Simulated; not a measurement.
# Zn2H4O2 at 3 levels of theory: results, times and hardware

Zn2H4O2 (SMILES O.O.[Zn][Zn+]) has 8 atoms, and is taken here with a charge of +1 and with spin multiplicity 2. A geometry optimisation at the PBE0-D4/def2-TZVPP level (246 basis functions) needed 5.1 min, on 4 threads of an AMD EPYC 9R14 (Zen 4). Every run below took under ten minutes.

Neighbour distances at the start: Zn–Zn 2.48 Å, O–H 0.98 Å. No bond of normal length joins H2O, H2O and Zn2, which come within 2.58 Å. Geometry optimisations, computed with an electronic-structure code. Settings: unrestricted.
- LDA (def2-SVP, 110 functions): 52 s on 4 threads of an Arm Neoverse V2; energy −3703.88176 hartree
- HF (def2-SVP, 110 functions): 44 s on 4 threads of an Arm Neoverse V2; energy −3706.88191 hartree
- PBE0-D4 (def2-TZVPP, 246 functions): 5.1 min on 4 threads of an AMD EPYC 9R14 (Zen 4); energy −3710.84995 hartree

No ratio to LDA/def2-SVP is drawn for PBE0-D4/def2-TZVPP, since the runs differ in hardware and settings.

The PBE0-D4/def2-TZVPP run was launched with `dft run input.yaml --threads 4 --pin off --max-ram 10240MiB --backend cpu --events-out ev --progress --plain --runs-dir out`.

Each time is the wall time of a single run on a host shared with other jobs, which makes it rough. The program was a development build of December 2026, and later builds may differ in speed. Unless noted, its times include a search for a lower state from other starts. Results belong to these settings; their convergence is not shown here.
